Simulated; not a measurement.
# Timings for SnSi2NH3: HF and r²SCAN

SnSi2NH3 (SMILES [SiH-]=[N+]=[Si]=[SnH2]) has 7 atoms, and is taken here as neutral and with spin multiplicity 1. A run at the r²SCAN-D4/def2-SVP level (91 basis functions) finished in 1.6 s, on 1 thread of an Intel Xeon 6975P-C (Granite Rapids). Every run below took under ten seconds.

Neighbour distances: Sn–Si 2.57 Å, Si–N 1.60 to 1.73 Å, Sn–H 1.86 Å, Si–H 1.49 Å. Single points, computed with an electronic-structure code. Each run used 1 thread of an Intel Xeon 6975P-C (Granite Rapids).
- r²SCAN-D4 (def2-SVP, 91 functions; no search from other starts; core potential): 1.6 s; energy −849.52619 hartree, HOMO–LUMO gap 1.86 eV
- HF (STO-3G, 53 functions): 0.58 s; energy −6589.82950 hartree

No cost ratio is given, since the runs differ in settings.

The r²SCAN-D4/def2-SVP run was launched with `dft run input.yaml --threads 1 --pin off --max-ram 2610MiB --events-out events.jsonl --progress --plain --runs-dir runs`.

Each time is the wall time of a single run on a host shared with other jobs, which makes it rough. The program was a development build of December 2026, and later builds may differ in speed. Unless noted, its times include a search for a lower state from other starts. The results hold for the settings shown, and need not be converged.
